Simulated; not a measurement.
# C2H2FSn: results and run times by method

C2H2FSn (SMILES C#[C][SnH][F]) has 6 atoms, and is taken here as neutral and with spin multiplicity 4, which need not be its ground state. A run at the CCSD/def2-SVPD level (111 basis functions) needed 5.2 min, on 1 thread of an Arm Neoverse V2. Every run below took under ten minutes.

Neighbour distances include: Sn–F 1.93 Å, Sn–C 2.08 Å, C–C 1.21 Å, Sn–H 1.73 Å. Single points, computed with an electronic-structure code. Settings: def2-SVPD (111 functions); unrestricted; core potential. Each one ran with 1 thread of an Arm Neoverse V2.

| Method | Energy (hartree) | Correlation energy (hartree) | Wall time | Notes |
| --- | --- | --- | --- | --- |
| PBE | −390.95856 | – | 26 s |  |
| SVWN5 | −389.46085 | – | 13 s |  |
| r²SCAN | −391.15189 | – | 61 s |  |
| HF | −389.32665 | – | 24 s |  |
| B3LYP | −391.22970 | – | 35 s |  |
| PBE0 | −390.97008 | – | 37 s |  |
| MP2 | −389.83170 | −0.50505 | 26 s | 7 frozen orbitals |
| CCSD | −389.87102 | −0.54437 | 5.2 min | 7 frozen orbitals |

No ratio to PBE is drawn for the higher levels, because of different settings or searches for a lower state. MP2 gives 93 % of the correlation energy of CCSD.

The CCSD run was launched with `dft run run.yaml --threads 1 --pin off --max-ram 2610MiB --events-out events.jsonl --progress --plain --runs-dir runs`.

Each time is the wall time of a single run on a host shared with other jobs, which makes it rough. The program was a development build of December 2026, and later builds may differ in speed. Unless noted, its times include a search for a lower state from other starts. Results belong to these settings; their convergence is not shown here.
